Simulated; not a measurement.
# InSi2H3Cl at 2 levels of theory: results, times and hardware

InSi2H3Cl has 7 atoms, and is taken here with a charge of +1 and with spin multiplicity 3, which need not be its ground state. A run at the r²SCAN-D4/def2-SVP level (95 basis functions) took 4.2 s, on 1 thread of an Intel Xeon Platinum 8488C (Sapphire Rapids).

Neighbour distances: In–Cl 2.54 Å, Si–Cl 2.32 Å, Si–Si 2.25 Å, Si–H 1.47 to 1.49 Å. Single points, computed with an electronic-structure code. Settings: unrestricted. Each one ran with 1 thread of an Intel Xeon Platinum 8488C (Sapphire Rapids).
- r²SCAN-D4 (def2-SVP, 95 functions; no search from other starts; core potential): 4.2 s; energy −1230.50295 hartree
- HF (STO-3G, 57 functions): 3.9 s; energy −6710.22785 hartree

No cost ratio is given, since the runs differ in settings.

The r²SCAN-D4/def2-SVP run was launched with `dft run input.yaml --threads 1 --pin off --max-ram 2610MiB --events-out events.jsonl --progress --plain --runs-dir runs`.

Each time is the wall time of a single run on a host shared with other jobs, which makes it rough. The program was a development build of December 2026, and later builds may differ in speed. Unless noted, its times include a search for a lower state from other starts. Results belong to these settings; their convergence is not shown here.
